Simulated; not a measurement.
# What PBEsol and r²SCAN cost for MgTeO4

The system is a crystal of composition MgTeO4. A relaxation of cell and atoms at the r²SCAN+rVV10 level (6 atoms, 8×8×8 k mesh) finished in 42 s, on 2 threads of an AMD EPYC 7R43 (Zen 3). Every run below took under five minutes.

Starting cell: 6 atoms, space group R-3m, edges of 5.835 Å, angles of 36.5°, 10.50 Å³ per atom. Relaxation of cell and atoms, run with an electronic-structure code. Settings: plane waves to 500 eV with PAW; an 8×8×8 k mesh; no spin polarisation. r²SCAN+rVV10 took 42 s on 2 threads of an AMD EPYC 7R43 (Zen 3). Result: relaxed volume 10.33 Å³/atom, gap 1.37 eV.

Starting cell: 6 atoms, space group P1, edges of 5.778, 5.839 and 5.717 Å, angles of 36.2°, 36.9° and 36.8°, 10.25 Å³ per atom. Relaxation of cell and atoms, computed with an electronic-structure code. Settings: plane waves to 420 eV with PAW; a 6×6×6 k mesh; no spin polarisation. PBEsol took 1.9 min on 2 threads of an AMD EPYC 7R43 (Zen 3). Result: relaxed volume 10.50 Å³/atom, gap 0.71 eV.

The r²SCAN+rVV10 run was launched with `dft run input.yaml --threads 2 --pin off --max-ram 2211MiB --backend cpu --events-out ev --progress --plain --runs-dir out`.

Each time is the wall time of a single run on a host shared with other jobs, which makes it rough. The times of the program are those of a development build of December 2026. Gaps are read on the k mesh, which can miss the band edges. Results belong to these settings; their convergence is not shown here.
